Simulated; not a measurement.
# How long does B3LYP take for SiCl3?

SiCl3 has 4 atoms, and is taken here with a charge of +1 and with spin multiplicity 1. A run at the B3LYP-D4/def2-TZVPP level (168 basis functions) finished in 2.9 s, on 2 threads of an Arm Neoverse V1. Every run below took under a minute.

Neighbour distances: Cl–Cl 2.25 Å, Si–Cl 1.97 Å. Single points, computed with an electronic-structure code. Settings: def2-TZVPP (168 functions). Each run used 2 threads of an Arm Neoverse V1.

| Method | Energy (hartree) | HOMO–LUMO gap (eV) | Wall time |
| --- | --- | --- | --- |
| PBE-D4 | −1668.97649 | – | 4.0 s |
| r²SCAN-D4 | −1669.53779 | – | 8.0 s |
| B3LYP-D4 | −1669.72492 | – | 2.9 s |
| PBE0-D4 | −1669.07445 | 1.88 | 3.2 s |
| ωB97M-V | −1669.55304 | – | 11 s |

On like hardware and at like settings, r²SCAN-D4 took about 2.0 times as long as PBE-D4, and ωB97M-V about 2.7 times.

The B3LYP-D4 run was launched with `dft run in.yaml --threads 2 --pin off --events-out ev --progress --plain --max-ram 4352MiB`.

Times are wall-clock times, each measured once on a shared host, where other jobs can slow it. The program was a development build of December 2026, and later builds may differ in speed. Unless noted, its times include a search for a lower state from other starts. Results belong to these settings; their convergence is not shown here.
